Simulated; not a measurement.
What MP2 and CCSD(T) cost for C3H6BF3O

C3H6BF3O has 14 atoms, and is taken here as neutral and with spin multiplicity 3, which need not be its ground state. A run at the CCSD(T)/def2-SVP level (142 basis functions) needed 3.6 min, on 4 threads of an Arm Neoverse V1. Every run below took under five minutes.

Neighbour distances include: C–F 1.36 Å, C–O 1.42 to 1.49 Å, B–F 1.35 to 1.36 Å, B–O 1.79 Å. Single points, run with an electronic-structure code. Settings: unrestricted. Each one ran with 4 threads of an Arm Neoverse V1.

Method   Basis                       Energy (hartree)  Correlation energy (hartree)  Wall time  Notes
MP2      def2-TZVPP (332 functions)  −516.71985        −1.54886                      23 s       8 frozen orbitals
CCSD(T)  def2-SVP (142 functions)    −515.82759        −1.28200                      3.6 min    8 frozen orbitals

No ratio is drawn from the two times, since the runs differ in settings.

The CCSD(T)/def2-SVP run was launched with:
    dft run input.yaml --threads 4 --pin off --max-ram 7830MiB --events-out events.jsonl --progress --plain --runs-dir runs

Each time is the wall time of a single run on a shared host, where other jobs can slow it. The times of the program are those of a development build of December 2026. Unless noted, its times include a search for a lower state from other starts. Results belong to these settings; their convergence is not shown here.
